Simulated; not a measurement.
# Timings for SiN2HBr: r²SCAN and PBE0

SiN2HBr (SMILES Br[SiH]1N=N1) has 5 atoms, and is taken here as neutral and with spin multiplicity 3, which need not be its ground state. A run at the PBE0/def2-TZVPD level (183 basis functions) finished in 13 s, on 1 thread of an Intel Xeon 6975P-C (Granite Rapids). Every run below took under a minute.

Neighbour distances: Si–Br 2.20 Å, Si–N 1.80 Å, N–N 1.24 Å, Si–H 1.46 Å. Single point, computed with an electronic-structure code. Settings: def2-TZVPD (183 functions); unrestricted. PBE0 took 13 s on 1 thread of an Intel Xeon 6975P-C (Granite Rapids). Result: energy −2973.18169 hartree.

Another geometry was used too. Neighbour distances: Si–Br 2.20 Å, Si–N 1.75 Å, N–N 1.24 Å, Si–H 1.42 Å. Single point, computed with an electronic-structure code. Settings: def2-SVP (83 functions); unrestricted; no search from other starts. r²SCAN-D4 took 3.6 s on 1 thread of an Intel Xeon 6975P-C (Granite Rapids). Result: energy −2973.08325 hartree.

The PBE0/def2-TZVPD run was launched with `dft run input.yaml --threads 1 --pin off --max-ram 2610MiB --events-out events.jsonl --progress --plain --runs-dir runs`.

Each time is the wall time of a single run on a shared host, where other jobs can slow it. The times of the program are those of a development build of December 2026. Unless noted, its times include a search for a lower state from other starts. Results belong to these settings; their convergence is not shown here.
